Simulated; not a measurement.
# What SVWN5 and CCSD(T) cost for CH3BiClF

CH3BiClF (SMILES [CH3][Bi]([F])[Cl]) has 7 atoms, and is taken here as neutral and with spin multiplicity 1. A run at the CCSD(T)/def2-SVP level (87 basis functions) needed 34 s, on 1 thread of an Arm Neoverse V1. Every run below took under a minute.

Neighbour distances: Bi–Cl 2.44 Å, Bi–F 2.01 Å, C–Bi 2.23 Å, C–H 1.09 Å. Single points, run with an electronic-structure code. Settings: def2-SVP (87 functions); core potential. Hardware for each run: 1 thread of an Arm Neoverse V1.

| Method | Energy (hartree) | Correlation energy (hartree) | HOMO–LUMO gap (eV) | Wall time | Notes |
| --- | --- | --- | --- | --- | --- |
| SVWN5 | −811.61427 | – | 4.31 | 5.1 s |  |
| revPBE | −814.33123 | – | 4.43 | 7.5 s |  |
| r²SCAN | −814.39068 | – | 4.88 | 16 s |  |
| HF | −811.89173 | – | 11.99 | 3.3 s |  |
| BHLYP | −814.19590 | – | 8.18 | 11 s |  |
| HSE06 | −814.07415 | – | 5.59 | 9.6 s |  |
| r²SCAN0 | −814.30792 | – | 6.65 | 19 s |  |
| PBE-QIDH | −813.59142 | – | – | 13 s | 11 frozen orbitals |
| MP2 | −812.47104 | −0.57931 | – | 3.9 s | 11 frozen orbitals |
| RPA@PBE | −812.76235 | −0.91943 | – | 14 s | 11 frozen orbitals |
| CCSD(T) | −812.52050 | −0.62877 | – | 34 s | 11 frozen orbitals |

At the same numerical settings on the same kind of machine, HSE06 took about 1.9 times as long as SVWN5, PBE-QIDH about 2.5 times and RPA@PBE about 2.7 times. No ratio to SVWN5 is drawn for MP2 or CCSD(T), because of different settings or possibly different loads on the hosts. MP2 gives 92 % of the correlation energy of CCSD(T).

The CCSD(T) run was launched with `dft run molecule.yaml --threads 1 --pin off --max-ram 2610MiB --events-out events.jsonl --progress --plain --runs-dir runs`.

Each time is the wall time of a single run on a host shared with other jobs, which makes it rough. The program was a development build of December 2026, and later builds may differ in speed. Unless noted, its times include a search for a lower state from other starts. Results belong to these settings; their convergence is not shown here.
